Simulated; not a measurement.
# How long does ωB97 take for Hf2Br8?

Hf2Br8 has 10 atoms, and is taken here with a charge of +1 and with spin multiplicity 2. A run at the ωB97/def2-SVP level (320 basis functions) needed 6.3 min, on 6 threads of an Intel Xeon at 2.5 GHz.

Neighbour distances: Hf–Hf 4.30 Å, Hf–Br 2.49 to 2.90 Å. Single points, computed with an electronic-structure code. Settings: def2-SVP (320 functions); unrestricted; no search from other starts; core potential. Hardware for each run: 6 threads of an Intel Xeon at 2.5 GHz.
- PBE-D4: 44 s; energy −20684.05658 hartree
- ωB97: 6.3 min; energy −20688.22444 hartree

On like hardware and at like settings, ωB97 took about 8.6 times as long as PBE-D4.

The ωB97 run was launched with `dft run in.yaml --threads 6 --pin off --events-out ev --progress --plain --max-ram 7833MiB`.

Each time is the wall time of a single run on a host shared with other jobs, which makes it rough. The times of the program are those of a development build of December 2026. Results belong to these settings; their convergence is not shown here.
